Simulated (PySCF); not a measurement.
# How long does PBE0 take for C2H8N2SSi2?

C2H8N2SSi2 (SMILES CN[SiH](C#N)S[SiH3]) has 15 atoms, and is taken here as neutral and with spin multiplicity 1. An NMR calculation at the PBE0/pcSseg-1 level (180 basis functions) took 25 s in PySCF, on 1 thread of an Arm Neoverse V1.

Neighbour distances include: Si–S 2.14 to 2.15 Å, Si–N 1.70 Å, Si–C 1.87 Å, C–N 1.15 to 1.44 Å. NMR calculations, computed with PySCF 2.14.0 (with in-house routines). Settings: density fitting. Each run used 1 thread of an Arm Neoverse V1.

| Method | Basis | Mean C shielding (ppm) | Mean H shielding (ppm) | HOMO–LUMO gap (eV) | Wall time | Notes |
| --- | --- | --- | --- | --- | --- | --- |
| PBE0 | pcSseg-1 (180 functions) | 109.3 | 28.09 | 6.43 | 25 s | also field gradients |
| X3LYP | 6-31G* (126 functions) | 123.8 | 28.93 | 6.16 | 15 s |  |

No cost ratio is given, since the runs differ in settings.

Times are wall-clock times, each measured once on a host shared with other jobs, which makes it rough. The results hold for the settings shown, and need not be converged.
